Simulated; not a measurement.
# TaH3 at 9 levels of theory: results, times and hardware

TaH3 has 4 atoms, and is taken here as neutral and with spin multiplicity 3, which need not be its ground state. A run at the CCSD(T)/def2-QZVPP level (171 basis functions) needed 1.7 min, on one NVIDIA H100 GPU and 2 threads of an AMD EPYC 7R13 (Zen 3). Every run below took under five minutes.

Neighbour distances: Ta–H 1.81 to 2.07 Å. Single points, run with an electronic-structure code. Settings: unrestricted; core potential.

| Method | Basis | Energy (hartree) | Correlation energy (hartree) | Wall time | Hardware | Notes |
| --- | --- | --- | --- | --- | --- | --- |
| PBE | def2-SVP (47 functions) | −58.61172 | – | 22 s | 1 thread, AMD EPYC 9R45 (Zen 5) |  |
| r²SCAN | def2-SVP (47 functions) | −58.62146 | – | 54 s | 1 thread, AMD EPYC 9R45 (Zen 5) |  |
| HF | def2-SVP (47 functions) | −57.95516 | – | 1.8 s | 1 thread, AMD EPYC 9R45 (Zen 5) |  |
| B3LYP | def2-SVP (47 functions) | −58.62465 | – | 23 s | 1 thread, AMD EPYC 9R45 (Zen 5) |  |
| PBE0 | def2-SVP (47 functions) | −58.57564 | – | 11 s | 1 thread, AMD EPYC 9R45 (Zen 5) |  |
| ωB97M-V | def2-SVP (47 functions) | −58.48657 | – | 1.9 min | 1 thread, AMD EPYC 9R45 (Zen 5) |  |
| B2PLYP | def2-SVP (47 functions) | −58.38964 | – | 19 s | 1 thread, AMD EPYC 9R45 (Zen 5) | 4 frozen orbitals |
| RPA@PBE | def2-SVP (47 functions) | −58.18297 | −0.24277 | 19 s | 1 thread, AMD EPYC 9R45 (Zen 5) | 4 frozen orbitals |
| CCSD(T) | def2-SVP (47 functions) | −58.09064 | −0.13548 | 21 s | 1 thread, AMD EPYC 9R45 (Zen 5) | 4 frozen orbitals |
| CCSD(T) | def2-QZVPP (171 functions) | −58.14953 | −0.17169 | 1.7 min | 1 × NVIDIA H100 + 2 threads, AMD EPYC 7R13 (Zen 3) | 4 frozen orbitals |

No ratio to PBE/def2-SVP is drawn for the higher levels, because of different hardware or settings or searches for a lower state. ⟨S²⟩ of the unrestricted determinant reaches 2.82, against 2.00 for a pure spin state. The T1 diagnostic reaches 0.046, so coupled cluster is less dependable here than usual.

The CCSD(T)/def2-QZVPP run was launched with `dft run in.yaml --threads 2 --pin off --events-out ev --progress --plain --max-ram 24576MiB --backend cuda --devices 0, --max-vram 18GiB`.

Times are wall-clock times, each measured once on a host shared with other jobs, which makes it rough. Other jobs may have used the GPU too. The program was a development build of December 2026, and later builds may differ in speed. Unless noted, its times include a search for a lower state from other starts. The results hold for the settings shown, and need not be converged.
